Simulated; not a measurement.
# InSiH4Cl: results and run times by method

InSiH4Cl (SMILES Cl[SiH2][InH2]) has 7 atoms, and is taken here as neutral and with spin multiplicity 1. A run at the CCSD(T)/def2-TZVP level (148 basis functions) needed 72 s, on 1 thread of an Intel Xeon at 2.5 GHz (Skylake/Cascade Lake).

Neighbour distances: In–Si 2.59 Å, Si–Cl 2.12 Å, In–H 1.75 Å, Si–H 1.51 Å. Single points, computed with an electronic-structure code. Settings: core potential. Each one ran with 1 thread of an Intel Xeon at 2.5 GHz (Skylake/Cascade Lake).

| Method | Basis | Energy (hartree) | Correlation energy (hartree) | HOMO–LUMO gap (eV) | Dipole (D) | Wall time | Notes |
| --- | --- | --- | --- | --- | --- | --- | --- |
| PBE0 | def2-TZVPD (181 functions) | −941.99818 | – | 5.04 | 1.90 | 20 s | also forces |
| CCSD(T) | def2-TZVP (148 functions) | −940.66841 | −0.65049 | – | – | 72 s | 14 frozen orbitals |

No cost ratio is given, since the runs differ in settings.

The CCSD(T)/def2-TZVP run was launched with `dft run input.yaml --threads 1 --pin off --max-ram 2610MiB --events-out events.jsonl --progress --plain --runs-dir runs`.

Each time is the wall time of a single run on a host shared with other jobs, which makes it rough. The program was a development build of December 2026, and later builds may differ in speed. Unless noted, its times include a search for a lower state from other starts. The results hold for the settings shown, and need not be converged.
